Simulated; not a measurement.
# The cost of calculations on C11H14OZr

C11H14OZr has 27 atoms, and is taken here with a charge of +1 and with spin multiplicity 2. A run at the revPBE0/def2-TZVP level (496 basis functions) needed 8.0 s, on one NVIDIA H100 GPU and 11 threads of an AMD EPYC 7R13 (Zen 3).

Neighbour distances include: Zr–O 1.98 Å, Zr–C 2.28 to 2.55 Å, C–C 1.40 to 1.42 Å, O–H 0.96 Å. Single point, computed with an electronic-structure code. Settings: def2-TZVP (496 functions); unrestricted; core potential. revPBE0 took 8.0 s on one NVIDIA H100 GPU and 11 threads of an AMD EPYC 7R13 (Zen 3). Result: energy −549.66839 hartree.

Another geometry was used too. Neighbour distances include: Zr–O 2.19 Å, Zr–C 2.29 to 2.81 Å, C–C 1.14 to 1.90 Å, O–H 0.93 Å. No bond of normal length joins C11H13OZr and H, which come within 1.35 Å. The geometry need not be a minimum. Single point with forces, computed with an electronic-structure code. Settings: def2-mTZVPP (336 functions); unrestricted; core potential. ωB97 took 2.7 s on one NVIDIA H100 GPU and 11 threads of an AMD EPYC 7R13 (Zen 3). Result: energy −549.02907 hartree.

The revPBE0/def2-TZVP run was launched with `dft run in.yaml --threads 11 --pin off --events-out ev --progress --plain --max-ram 110592MiB --backend cuda --devices 0, --max-vram 75GiB`.

Each time is the wall time of a single run on a shared host, where other jobs can slow it. The program was a development build of December 2026, and later builds may differ in speed. Unless noted, its times include a search for a lower state from other starts. Results belong to these settings; their convergence is not shown here.
